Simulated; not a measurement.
# What PBE and CCSD(T) cost for C2H16Hf2N4O4

C2H16Hf2N4O4 has 28 atoms, and is taken here as neutral and with spin multiplicity 1. A run at the CCSD(T)/def2-SVP level (274 basis functions) finished in 14 s, on one NVIDIA H100 GPU and 4 threads of an AMD EPYC 7R13 (Zen 3).

Neighbour distances include: Hf–Hf 3.45 Å, Hf–O 1.94 to 2.14 Å, Hf–N 2.03 to 2.38 Å, C–N 1.44 to 1.45 Å. The geometry comes from a search for a transition state. Single points, computed with an electronic-structure code. Settings: core potential. Each run used one NVIDIA H100 GPU and 4 threads of an AMD EPYC 7R13 (Zen 3).

| Method | Basis | Energy (hartree) | Dipole (D) | Wall time | Notes |
| --- | --- | --- | --- | --- | --- |
| LDA | def2-TZVPP | −697.58429 | 0.86 | 3.3 s | also forces |
| PBE-D4 | def2-TZVPP | −701.88480 | 0.85 | 3.4 s | also forces |
| B97M-V | def2-TZVPP | −702.40871 | 0.80 | 5.6 s | also forces |
| r²SCAN-D4 | def2-TZVPP | −702.26573 | 0.89 | 4.2 s | also forces |
| B3LYP-D4 | def2-TZVPP | −702.60498 | 0.89 | 3.7 s | also forces |
| PBE0-D4 | def2-TZVPP | −701.83362 | 0.91 | 3.9 s | also forces |
| ωB97M-V | def2-TZVPP | −702.14535 | 0.85 | 6.3 s | also forces |
| PBE-QIDH | def2-TZVPP | −701.58904 | – | 4.9 s |  |
| MP2 | def2-TZVPP | −700.85832 | – | 3.1 s |  |
| CCSD(T) | def2-SVP (274 functions) | −699.57975 | – | 14 s |  |

No ratio to PBE-D4/def2-TZVPP is drawn for the higher levels, because of different settings or a GPU on a shared host.

Each time is the wall time of a single run on a shared host, where other jobs can slow it. Other jobs may have used the GPU too. The times of the program are those of a development build of December 2026. Unless noted, its times include a search for a lower state from other starts. The results hold for the settings shown, and need not be converged.
